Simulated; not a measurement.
# How long does PBE0 take for HfNH3F4?

HfNH3F4 has 9 atoms, and is taken here as neutral and with spin multiplicity 1. A geometry optimisation at the PBE0/def2-SVP level (117 basis functions) needed 40 s, on 4 threads of an Arm Neoverse V2. Every run below took under five minutes.

Neighbour distances at the start: Hf–F 1.90 to 1.91 Å, Hf–N 2.16 Å, F–H 0.93 Å, N–H 1.02 Å. No bond of normal length joins HfNH2F3 and HF, which come within 2.25 Å. Geometry optimisation, computed with an electronic-structure code. Settings: def2-SVP (117 functions); core potential. PBE0 took 40 s on 4 threads of an Arm Neoverse V2. Result: energy −503.51638 hartree, dipole 5.90 D.

Neighbour distances at the start: Hf–F 1.91 to 1.92 Å, Hf–N 2.36 Å, F–H 0.92 Å, N–H 1.03 Å. No bond of normal length joins HfNH2F3 and HF, which come within 2.31 Å. Geometry optimisation, computed with an electronic-structure code. Settings: def2-SVP (117 functions); core potential. revPBE-D4 took 64 s on 2 threads of an Intel Xeon Platinum 8488C (Sapphire Rapids). Result: energy −503.88524 hartree, dipole 5.72 D.

The PBE0 run was launched with `dft run input.yaml --threads 4 --pin off --max-ram 5120MiB --backend cpu --events-out ev --progress --plain --runs-dir out`.

Each time is the wall time of a single run on a shared host, where other jobs can slow it. The times of the program are those of a development build of December 2026. Unless noted, its times include a search for a lower state from other starts. The results hold for the settings shown, and need not be converged.
